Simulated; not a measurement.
# Timings for SnSi2HCl: HF and r²SCAN

SnSi2HCl has 5 atoms, and is taken here as neutral and with spin multiplicity 1. A run at the r²SCAN-D4/def2-SVP level (85 basis functions) took 1.1 s, on 1 thread of an AMD EPYC 9R45 (Zen 5). Every run below took under ten seconds.

Neighbour distances: Sn–Cl 2.41 Å, Sn–Si 2.63 Å, Si–Si 2.20 Å. No bond of normal length joins SnSi2Cl and H, which come within 2.23 Å. Single points, run with an electronic-structure code. Hardware for each run: 1 thread of an AMD EPYC 9R45 (Zen 5).
- r²SCAN-D4 (def2-SVP, 85 functions; no search from other starts; core potential): 1.1 s; energy −1253.66761 hartree, HOMO–LUMO gap 0.59 eV
- HF (STO-3G, 55 functions): 1.1 s; energy −6989.46549 hartree

No ratio is drawn from the two times, since the runs differ in settings.

The r²SCAN-D4/def2-SVP run was launched with `dft run input.yaml --threads 1 --pin off --max-ram 2610MiB --events-out events.jsonl --progress --plain --runs-dir runs`.

Each time is the wall time of a single run on a shared host, where other jobs can slow it. The times of the program are those of a development build of December 2026. Unless noted, its times include a search for a lower state from other starts. The results hold for the settings shown, and need not be converged.
